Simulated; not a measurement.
# What HF and r²SCAN cost for C2H3AlSn

C2H3AlSn has 7 atoms, and is taken here as neutral and with spin multiplicity 1. A run at the r²SCAN-D4/def2-SVP level (87 basis functions) finished in 3.3 s, on 1 thread of an Intel Xeon Platinum 8259CL (Cascade Lake). Every run below took under ten seconds.

Neighbour distances: Al–Sn 2.80 Å, Al–C 1.97 Å, C–C 1.22 Å, C–H 1.06 Å. No bond of normal length joins C2HAlSn, H and H, which come within 2.14 Å. Single points, computed with an electronic-structure code. Each one ran with 1 thread of an Intel Xeon Platinum 8259CL (Cascade Lake).
- r²SCAN-D4 (def2-SVP, 87 functions; no search from other starts; core potential): 3.3 s; energy −534.40323 hartree
- HF (STO-3G, 49 functions): 1.4 s; energy −6278.47911 hartree

No ratio is drawn from the two times, since the runs differ in settings.

The r²SCAN-D4/def2-SVP run was launched with `dft run input.yaml --threads 1 --pin off --max-ram 2610MiB --events-out events.jsonl --progress --plain --runs-dir runs`.

Times are wall-clock times, each measured once on a shared host, where other jobs can slow it. The program was a development build of December 2026, and later builds may differ in speed. Unless noted, its times include a search for a lower state from other starts. Results belong to these settings; their convergence is not shown here.
